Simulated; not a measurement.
# The cost of calculations on CH4BrSiSn

CH4BrSiSn has 8 atoms, and is taken here with a charge of +1 and with spin multiplicity 1. A run at the CCSD(T)/def2-SVP level (110 basis functions) took 19 s, on 2 threads of an Arm Neoverse V1.

Neighbour distances include: Sn–Br 2.74 Å, Sn–Si 2.64 Å, Si–Br 2.39 Å, Si–C 1.86 Å. Single points, run with an electronic-structure code. Settings: core potential. Hardware for each run: 2 threads of an Arm Neoverse V1.
- PBE0 (def2-TZVPD, 229 functions; also forces): 15 s; energy −3117.82905 hartree, HOMO–LUMO gap 3.39 eV
- MP2 (def2-TZVPP, 227 functions; 19 frozen orbitals): 11 s; energy −3115.60051 hartree, correlation energy −0.85447 hartree
- CCSD(T) (def2-SVP, 110 functions; 19 frozen orbitals): 19 s; energy −3114.87738 hartree, correlation energy −0.60230 hartree

No ratio to PBE0/def2-TZVPD is drawn for MP2/def2-TZVPP or CCSD(T)/def2-SVP, since the runs differ in settings.

The CCSD(T)/def2-SVP run was launched with `dft run input.yaml --threads 2 --pin off --max-ram 4350MiB --events-out events.jsonl --progress --plain --runs-dir runs`.

Each time is the wall time of a single run on a host shared with other jobs, which makes it rough. The program was a development build of December 2026, and later builds may differ in speed. Unless noted, its times include a search for a lower state from other starts. Results belong to these settings; their convergence is not shown here.
